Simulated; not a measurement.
# C3H4FGeNS at 4 levels of theory: results, times and hardware

C3H4FGeNS (SMILES Fc1ncs[c]1[GeH3]) has 11 atoms, and is taken here as neutral and with spin multiplicity 1. A run at the CCSD(T)/def2-SVP level (140 basis functions) took 83 s, on 2 threads of an Intel Xeon at 2.5 GHz (Skylake/Cascade Lake). Every run below took under five minutes.

Neighbour distances include: Ge–C 1.94 Å, C–S 1.72 Å, C–F 1.32 Å, C–N 1.30 to 1.35 Å. Single points, run with an electronic-structure code. Hardware for each run: 2 threads of an Intel Xeon at 2.5 GHz (Skylake/Cascade Lake).
- PBE0 (def2-SVPD, 200 functions; also forces): 22 s; energy −2745.23625 hartree, HOMO–LUMO gap 6.00 eV, dipole 2.39 D
- MP2 (def2-TZVPP, 301 functions; 19 frozen orbitals): 38 s; energy −2744.15429 hartree, correlation energy −1.34613 hartree
- CCSD(T) (def2-SVP, 140 functions; 19 frozen orbitals): 83 s; energy −2743.25058 hartree, correlation energy −1.16577 hartree

No ratio to PBE0/def2-SVPD is drawn for MP2/def2-TZVPP or CCSD(T)/def2-SVP, since the runs differ in settings.

Another geometry was used too. Neighbour distances include: Ge–C 1.93 Å, C–S 1.72 to 1.73 Å, C–F 1.33 Å, C–N 1.28 to 1.34 Å. Single point, computed with an electronic-structure code. Settings: def2-SVP (140 functions); no search from other starts. r²SCAN-D4 took 6.9 s on 2 threads of an Intel Xeon at 2.5 GHz (Skylake/Cascade Lake). Result: energy −2745.73755 hartree, HOMO–LUMO gap 4.46 eV.

The CCSD(T)/def2-SVP run was launched with `dft run input.yaml --threads 2 --pin off --max-ram 5220MiB --events-out events.jsonl --progress --plain --runs-dir runs`.

Times are wall-clock times, each measured once on a shared host, where other jobs can slow it. The program was a development build of December 2026, and later builds may differ in speed. Unless noted, its times include a search for a lower state from other starts. The results hold for the settings shown, and need not be converged.
